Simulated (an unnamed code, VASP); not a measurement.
# Si3C at 4 levels of theory: results, times and hardware

The system is a crystal of composition Si3C. A run at the HSE06 level (8 atoms, 6×6×4 k mesh) took 91 s in the unnamed code, on 8 threads of an Intel Xeon Platinum 8488C (Sapphire Rapids).

Cell: 8 atoms, space group C2/m, edges of 3.369, 6.057 and 6.134 Å, angles of 100°, 90° and 106.1°, 14.78 Å³ per atom. Single points with forces and stress, run with the unnamed code. Settings: no spin polarisation.
- PBEsol (plane waves to 420 eV with PAW (an earlier set); 6×6×4 mesh): 4.8 s on 4 threads of an Intel Xeon at 2.6 GHz (Ice Lake); no gap, pressure 0.0 GPa, largest force 0.090 eV/Å
- r²SCAN (plane waves to 500 eV with PAW (an earlier set); 12×12×6 mesh): 14 s on 4 threads of an Intel Xeon 6975P-C (Granite Rapids); no gap, pressure 1.3 GPa, largest force 0.406 eV/Å
- HSE06 (plane waves to 420 eV with PAW (an earlier set); 6×6×4 mesh; also bands on a path): 91 s on 8 threads of an Intel Xeon Platinum 8488C (Sapphire Rapids); no gap, pressure 0.2 GPa, largest force 0.322 eV/Å

No ratio to PBEsol is drawn for r²SCAN or HSE06, since the runs differ in hardware and settings.

Starting cell: 8 atoms, space group C2/m, edges of 3.511, 6.081 and 6.081 Å, angles of 99.6°, 90° and 106.8°, 15.30 Å³ per atom. Relaxations of cell and atoms, computed with VASP 6.6.1. Settings: a 6×6×4 k mesh; no spin polarisation.
- PBE (plane waves to 600 eV with PAW (C, Si)): relaxed volume 15.19 Å³/atom, no gap
- r²SCAN (plane waves to 660 eV with PAW (C, Si)): relaxed volume 15.02 Å³/atom, no gap

The HSE06 run was launched with `dft run input.yaml --threads 8 --pin off --max-ram 22528MiB --backend cpu --events-out ev --progress --plain --runs-dir out`.

Times are wall-clock times, each measured once on a host shared with other jobs, which makes it rough. The times of the unnamed code are those of a development build of December 2026. The results hold for the settings shown, and need not be converged.
